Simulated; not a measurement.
# The cost of calculations on Si15C15P

The system is a supercell of composition Si15C15P with a charge of −1 per cell. A run at the HSE06 level (31 atoms, 1×1×1 shifted k mesh) took 91 s, on 8 threads of an Intel Xeon Platinum 8259CL (Cascade Lake), building on an earlier run. Every run below took under five minutes.

Cell: 31 atoms, edges of 7.586 Å, angles of 109.5°, 10.84 Å³ per atom. Single points with forces, run with an electronic-structure code. Settings: a 1×1×1 shifted k mesh; spin-polarised; total moment held. Each run used 8 threads of an Intel Xeon Platinum 8259CL (Cascade Lake).
- PBE (plane waves to 550 eV with PAW (an earlier set)): 5.7 s; gap 0.09 eV, largest force 0.015 eV/Å, net moment 2.00 μB
- r²SCAN (plane waves to 500 eV with PAW (an earlier set)): 9.8 s; gap 0.22 eV, largest force 0.454 eV/Å, net moment 2.00 μB
- HSE06 (plane waves to 420 eV with PAW (an earlier set); started from an earlier run; also populations, field gradients and analysis of states): 91 s; largest force 0.476 eV/Å

No ratio to PBE is drawn for r²SCAN or HSE06, since the runs differ in settings. At one k point in this cell, the results of HSE06 may be off.

The HSE06 run was launched with `dft run input.yaml --threads 8 --pin off --max-ram 18841MiB --backend cpu --events-out ev --progress --plain --runs-dir out`.

Times are wall-clock times, each measured once on a shared host, where other jobs can slow it. The program was a development build of December 2026, and later builds may differ in speed. With spin, its times can include a search for a lower state. Gaps lie between the cell's highest filled and lowest empty level on the k mesh. The 1×1×1 mesh is coarse, and a denser one would cost more. The results hold for the settings shown, and need not be converged.
